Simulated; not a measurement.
# Timings for C3HClFN2: r²SCAN, CCSD(T) and more

C3HClFN2 (SMILES Fc1c[n-]c(Cl)n1) has 8 atoms, and is taken here with a charge of −1 and with spin multiplicity 1. A run at the CCSD(T)/def2-SVPD level (158 basis functions) took 28 s, on 4 threads of an Arm Neoverse V2.

Neighbour distances include: C–Cl 1.77 Å, C–F 1.36 Å, C–N 1.32 to 1.38 Å, C–C 1.39 Å. Single points, run with an electronic-structure code. Each run used 4 threads of an Arm Neoverse V2.
- MP2 (def2-TZVPPD, 293 functions; 11 frozen orbitals): 4.8 s; energy −783.48948 hartree, correlation energy −1.32120 hartree
- CCSD(T) (def2-SVPD, 158 functions; 11 frozen orbitals): 28 s; energy −782.80540 hartree, correlation energy −1.15067 hartree

No cost ratio is given, since the runs differ in settings.

Another geometry was used too. Neighbour distances include: C–Cl 1.71 Å, C–F 1.37 Å, C–N 1.32 to 1.36 Å, C–C 1.37 Å. Single point, computed with an electronic-structure code. Settings: def2-SVPD (158 functions); no search from other starts. r²SCAN-D4 took 1.6 s on 4 threads of an Arm Neoverse V2. Result: energy −783.95678 hartree.

The CCSD(T)/def2-SVPD run was launched with `dft run input.yaml --threads 4 --pin off --max-ram 7830MiB --events-out events.jsonl --progress --plain --runs-dir runs`.

Times are wall-clock times, each measured once on a shared host, where other jobs can slow it. The program was a development build of December 2026, and later builds may differ in speed. Unless noted, its times include a search for a lower state from other starts. Results belong to these settings; their convergence is not shown here.
